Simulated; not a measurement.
# What PBE and r²SCAN cost for Be2RuPt

The system is a crystal of composition Be2RuPt. A relaxation of cell and atoms at the r²SCAN level (4 atoms, 14×14×14 k mesh) needed 41 s, on 1 thread of an Arm Neoverse V2. Every run below took under a minute.

Starting cell: 4 atoms, space group Fm-3m, edges of 3.957 Å, angles of 60°, 10.95 Å³ per atom. Relaxations of cell and atoms, computed with an electronic-structure code. Settings: a 14×14×14 k mesh; no spin polarisation. Hardware for each run: 1 thread of an Arm Neoverse V2.

| Method | Basis | Relaxed volume (Å³/atom) | Gap (eV) | Wall time |
| --- | --- | --- | --- | --- |
| PBE | PAW, 420 eV | 11.08 | none | 19 s |
| r²SCAN | PAW, 500 eV | 10.91 | none | 41 s |

No cost ratio is given, since the runs differ in settings.

The r²SCAN run was launched with `dft run input.yaml --threads 1 --pin off --max-ram 2560MiB --backend cpu --events-out ev --progress --plain --runs-dir out`.

Times are wall-clock times, each measured once on a host shared with other jobs, which makes it rough. The program was a development build of December 2026, and later builds may differ in speed. Results belong to these settings; their convergence is not shown here.
